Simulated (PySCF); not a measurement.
# C6H10BNO2 at 3 levels of theory: results, times and hardware

C6H10BNO2 (SMILES CCc1[nH]ccc1B(O)O) has 20 atoms, and is taken here as neutral and with spin multiplicity 1. An NMR calculation at the PBE0/6-31G* level (160 basis functions) finished in 23 s in PySCF, on 1 thread of an Arm Neoverse V1.

Neighbour distances include: C–N 1.36 Å, B–O 1.36 to 1.37 Å, C–C 1.36 to 1.53 Å, B–C 1.55 Å. NMR calculations, computed with PySCF 2.14.0 (with in-house routines). Settings: density fitting. Each one ran with 1 thread of an Arm Neoverse V1.

| Method | Basis | Mean C shielding (ppm) | Mean H shielding (ppm) | HOMO–LUMO gap (eV) | Wall time |
| --- | --- | --- | --- | --- | --- |
| B97-D | cc-pVDZ (190 functions) | 110.9 | 28.47 | 4.58 | 39 s |
| CAM-B3LYP | cc-pVDZ (190 functions) | 110.3 | 28.33 | 8.81 | 33 s |
| PBE0 | 6-31G* (160 functions) | 113.4 | 28.93 | 6.51 | 23 s |

On like hardware and at like settings, CAM-B3LYP/cc-pVDZ took about 0.86 times as long as B97-D/cc-pVDZ. A ratio under one can come from fewer iterations or a quieter host. No ratio to B97-D/cc-pVDZ is drawn for PBE0/6-31G*, since the runs differ in settings.

Each time is the wall time of a single run on a shared host, where other jobs can slow it. Results belong to these settings; their convergence is not shown here.
